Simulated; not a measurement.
# Timings for VAl34N36: PBE and r²SCAN

The system is a supercell of composition VAl34N36. A run at the r²SCAN level (71 atoms, 1×1×1 shifted k mesh) needed 87 s, on 8 threads of an Arm Neoverse N1. Every run below took under five minutes.

Cell: 71 atoms, edges of 9.389, 9.389 and 10.035 Å, angles of 90°, 90° and 120°, 10.79 Å³ per atom. Single points with forces, run with an electronic-structure code. Settings: spin-polarised; total moment held. Each one ran with 8 threads of an Arm Neoverse N1.

| Method | Basis | k mesh | Gap (eV) | Largest force (eV/Å) | Net moment (μB) | Wall time | Notes |
| --- | --- | --- | --- | --- | --- | --- | --- |
| PBE | PAW (an earlier set), 420 eV | 2×2×2 shifted | 0.20 | 0.127 | 1.00 | 2.0 min | started from an earlier run; also populations, field gradients and analysis of states |
| r²SCAN | PAW (an earlier set), 500 eV | 1×1×1 shifted | 0.22 | 0.278 | 1.00 | 87 s |  |

No ratio is drawn from the two times, since the runs differ in settings.

The r²SCAN run was launched with `dft run input.yaml --threads 8 --pin off --max-ram 19783MiB --backend cpu --events-out ev --progress --plain --runs-dir out`.

Each time is the wall time of a single run on a host shared with other jobs, which makes it rough. The program was a development build of December 2026, and later builds may differ in speed. With spin, its times can include a search for a lower state. Gaps lie between the cell's highest filled and lowest empty level on the k mesh. The 1×1×1 mesh is coarse, and a denser one would cost more. Some runs may not have reached the lowest state. Results belong to these settings; their convergence is not shown here.
